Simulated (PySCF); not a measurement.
# C5H8Se at 2 levels of theory: results, times and hardware

C5H8Se (SMILES C1=C[Se]CCC1) has 14 atoms, and is taken here as neutral and with spin multiplicity 1. An NMR calculation at the PBE0/pcSseg-1 level (166 basis functions) needed 24 s in PySCF, on 1 thread of an Arm Neoverse V2.

Neighbour distances: C–Se 1.89 to 1.95 Å, C–C 1.34 to 1.52 Å, C–H 1.09 to 1.11 Å. NMR calculations, computed with PySCF 2.14.0 (with in-house routines). Settings: density fitting. Hardware for each run: 1 thread of an Arm Neoverse V2.
- KT3 (pcSseg-2, 355 functions): 80 s; mean C shielding 114.0 ppm, mean H shielding 27.99 ppm, HOMO–LUMO gap 3.95 eV
- PBE0 (pcSseg-1, 166 functions; also field gradients and fields on a grid): 24 s; mean C shielding 116.4 ppm, mean H shielding 28.12 ppm, HOMO–LUMO gap 6.04 eV

No cost ratio is given, since the runs differ in settings.

Each time is the wall time of a single run on a shared host, where other jobs can slow it. The results hold for the settings shown, and need not be converged.
